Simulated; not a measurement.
# How long does CCSD(T) take for CH9NSi?

CH9NSi (SMILES C[SiH3].N) has 12 atoms, and is taken here as neutral and with spin multiplicity 1. A run at the CCSD(T)/def2-TZVPPD level (275 basis functions) finished in 31 s, on 4 threads of an AMD EPYC 9R45 (Zen 5). Every run below took under a minute.

Neighbour distances: Si–C 1.87 Å, Si–H 1.49 Å, N–H 1.01 Å, C–H 1.09 Å. No bond of normal length joins NH3 and CH6Si, which come within 2.76 Å. Single points, computed with an electronic-structure code. Hardware for each run: 4 threads of an AMD EPYC 9R45 (Zen 5).

| Method | Basis | Energy (hartree) | Correlation energy (hartree) | HOMO–LUMO gap (eV) | Wall time | Notes |
| --- | --- | --- | --- | --- | --- | --- |
| BLYP-D4 | def2-TZVPPD (275 functions) | −387.76949 | – | – | 0.85 s |  |
| PBE-D4 | def2-TZVPPD (275 functions) | −387.52979 | – | – | 0.75 s |  |
| B97M-V | def2-TZVPPD (275 functions) | −387.73462 | – | – | 2.5 s |  |
| r²SCAN-D4 | def2-TZVPPD (275 functions) | −387.72811 | – | – | 1.2 s |  |
| HF | STO-3G (28 functions) | −381.95942 | – | – | 0.05 s |  |
| HSE06-D4 | def2-TZVPPD (275 functions) | −387.56295 | – | – | 1.1 s |  |
| PBE0-D4 | def2-TZVPPD (275 functions) | −387.57642 | – | 7.99 | 0.95 s |  |
| ωB97M-V | def2-TZVPPD (275 functions) | −387.72450 | – | – | 2.6 s |  |
| B2PLYP | def2-TZVPPD (275 functions) | −387.60554 | – | – | 1.9 s | 7 frozen orbitals |
| MP2 | def2-QZVPPD (499 functions) | −387.15187 | −0.59457 | – | 7.0 s | 7 frozen orbitals |
| CCSD(T) | def2-TZVPPD (275 functions) | −387.17408 | −0.63042 | – | 31 s | 7 frozen orbitals |

At the same numerical settings on the same kind of machine, ωB97M-V/def2-TZVPPD took about 1.1 times as long as B97M-V/def2-TZVPPD, B2PLYP/def2-TZVPPD about 0.80 times and CCSD(T)/def2-TZVPPD about 12 times. A ratio under one can come from fewer iterations or a quieter host. No ratio to B97M-V/def2-TZVPPD is drawn for PBE0-D4/def2-TZVPPD or MP2/def2-QZVPPD, because of different settings or a very short run.

The CCSD(T)/def2-TZVPPD run was launched with `dft run in.yaml --threads 4 --pin off --events-out ev --progress --plain --max-ram 9574MiB`.

Each time is the wall time of a single run on a host shared with other jobs, which makes it rough. The program was a development build of December 2026, and later builds may differ in speed. Unless noted, its times include a search for a lower state from other starts. The results hold for the settings shown, and need not be converged.
